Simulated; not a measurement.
Ga12AlO18 at 3 levels of theory: results, times and hardware

The system is a supercell of composition Ga12AlO18 with a charge of +2 per cell. A run at the HSE06 level (31 atoms, 1×1×1 shifted k mesh) finished in 35 s, on 8 threads of an Intel Xeon 6975P-C (Granite Rapids), building on an earlier run.

Cell: 31 atoms, edges of 9.250, 5.877 and 6.416 Å, angles of 103.3°, 103.9° and 90°, 10.61 Å³ per atom. Single points with forces, computed with an electronic-structure code. Settings: a 1×1×1 shifted k mesh; spin-polarised; total moment held. Each run used 8 threads of an Intel Xeon 6975P-C (Granite Rapids).

Method  Basis                         Gap (eV)  Largest force (eV/Å)  Net moment (μB)  Wall time  Notes
PBE     PAW (an earlier set), 550 eV  0.43      0.017                 1.00             3.2 s
r²SCAN  PAW (an earlier set), 500 eV  0.73      0.283                 1.00             4.6 s
HSE06   PAW (an earlier set), 420 eV  1.35      0.309                 1.00             35 s       started from an earlier run; also populations, field gradients and analysis of states

No ratio to PBE is drawn for r²SCAN or HSE06, since the runs differ in settings. At one k point in this cell, the results of HSE06 may be off.

The HSE06 run was launched with:
    dft run input.yaml --threads 8 --pin off --max-ram 19783MiB --backend cpu --events-out ev --progress --plain --runs-dir out

Times are wall-clock times, each measured once on a host shared with other jobs, which makes it rough. The times of the program are those of a development build of December 2026. With spin, its times can include a search for a lower state. Gaps lie between the cell's highest filled and lowest empty level on the k mesh. The 1×1×1 mesh is coarse, and a denser one would cost more. The results hold for the settings shown, and need not be converged.
